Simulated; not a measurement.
What PBE and CCSDT(Q) cost for Ge2HO

Ge2HO has 4 atoms, and is taken here with a charge of +1 and with spin multiplicity 5, which need not be its ground state. A run at the CCSDT(Q)/cc-pVDZ level (73 basis functions) finished in 6.5 min, on 1 thread of an Arm Neoverse V1.

Neighbour distances: Ge–O 1.76 to 1.79 Å, Ge–H 1.57 Å. Single points, computed with an electronic-structure code. Settings: cc-pVDZ (73 functions). Hardware for each run: 1 thread of an Arm Neoverse V1.

Method     Energy (hartree)  Correlation energy (hartree)  Wall time  Notes
PBE        −4228.58351       –                             24 s       unrestricted
r²SCAN     −4229.23342       –                             42 s       unrestricted; also forces
HF         −4225.71003       –                             27 s       unrestricted
B3LYP      −4229.36881       –                             22 s       unrestricted
CAM-B3LYP  −4229.48345       –                             12 s       unrestricted
HSE06      −4228.67953       –                             24 s       unrestricted
B2PLYP     −4228.39106       –                             33 s       29 frozen orbitals; unrestricted
RPA@PBE    −4226.14326       −0.50841                      30 s       29 frozen orbitals; unrestricted
BCCD(T)    −4226.01800       −0.31450                      2.5 min    29 frozen orbitals; restricted open-shell
CCSDT(Q)   −4226.02239       −0.31235                      6.5 min    29 frozen orbitals; unrestricted

No ratio to PBE is drawn for the higher levels, because of different settings or searches for a lower state. The T1 diagnostic reaches 0.078, so coupled cluster is less dependable here than usual.

The CCSDT(Q) run was launched with:
    dft run in.yaml --threads 1 --pin off --events-out ev --progress --plain --max-ram 2393MiB

Times are wall-clock times, each measured once on a host shared with other jobs, which makes it rough. The times of the program are those of a development build of December 2026. Unless noted, its times include a search for a lower state from other starts. The results hold for the settings shown, and need not be converged.
